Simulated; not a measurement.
# C7B at 3 levels of theory: results, times and hardware

C7B has 8 atoms, and is taken here with a charge of −1 and with spin multiplicity 3, which need not be its ground state. A run at the PBE0-D4/def2-TZVPD level (296 basis functions) took 17 s, on 4 threads of an Arm Neoverse V2. Every run below took under a minute.

Neighbour distances: C–C 1.29 to 1.36 Å, B–C 1.45 to 1.94 Å. Single points, computed with an electronic-structure code. Settings: def2-TZVPD (296 functions); unrestricted; no search from other starts. Each one ran with 4 threads of an Arm Neoverse V2.
- PBE-D4 (started from an earlier run): 7.0 s; energy −291.03459 hartree
- HF (started from an earlier run): 18 s; energy −289.49552 hartree
- PBE0-D4: 17 s; energy −291.02443 hartree

No ratio to PBE-D4 is drawn for PBE0-D4, since the runs differ in settings. The highest filled level lies above zero in at least one run, where the extra charge is then held only by the finite basis.

The PBE0-D4 run was launched with `dft run in.yaml --threads 4 --pin off --events-out ev --progress --plain --max-ram 4787MiB`.

Times are wall-clock times, each measured once on a shared host, where other jobs can slow it. The times of the program are those of a development build of December 2026. The results hold for the settings shown, and need not be converged.
